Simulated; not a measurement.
# The cost of calculations on C20H12ClCrN4

C20H12ClCrN4 has 38 atoms, and is taken here as neutral and with spin multiplicity 4, which need not be its ground state. A run at the RPA@PBE/def2-SVP level (445 basis functions) needed 17 s, on one NVIDIA H100 GPU and 2 threads of an AMD EPYC 7R13 (Zen 3), building on an earlier run. Every run below took under a minute.

Neighbour distances include: Cr–Cl 2.20 Å, Cr–N 2.04 Å, C–N 1.38 Å, C–C 1.37 to 1.45 Å. Single points, run with an electronic-structure code. Settings: unrestricted; no search from other starts. Each one ran with one NVIDIA H100 GPU and 2 threads of an AMD EPYC 7R13 (Zen 3).

| Method | Basis | Energy (hartree) | Correlation energy (hartree) | Dipole (D) | Wall time | Notes |
| --- | --- | --- | --- | --- | --- | --- |
| PBE-D4 | def2-TZVP (898 functions) | −2492.05710 | – | – | 16 s | density fitting; started from an earlier run |
| r²SCAN-D4 | def2-TZVP (898 functions) | −2493.04621 | – | 2.95 | 21 s | density fitting; started from an earlier run; also forces |
| HF | 6-31G (280 functions) | −2484.62094 | – | – | 11 s |  |
| B3LYP-D4 | 6-31G (280 functions) | −2492.98691 | – | – | 12 s |  |
| PBE0-D4 | def2-TZVP (898 functions) | −2492.13109 | – | 3.06 | 16 s | density fitting; started from an earlier run; also forces |
| MP2 | def2-SVP (445 functions) | −2487.60954 | −3.51519 | – | 18 s | 34 frozen orbitals; started from an earlier run |
| RPA@PBE | def2-SVP (445 functions) | −2489.40030 | −5.62938 | – | 17 s | 34 frozen orbitals; started from an earlier run |

No ratio to PBE-D4/def2-TZVP is drawn for the higher levels, since the runs differ in settings. ⟨S²⟩ of the unrestricted determinant reaches 5.81, against 3.75 for a pure spin state.

The RPA@PBE/def2-SVP run was launched with `dft run in.yaml --threads 2 --pin off --events-out ev --progress --plain --max-ram 32768MiB --backend cuda --devices 0, --max-vram 18GiB`.

Times are wall-clock times, each measured once on a host shared with other jobs, which makes it rough. Other jobs may have used the GPU too. The times of the program are those of a development build of December 2026. The results hold for the settings shown, and need not be converged.
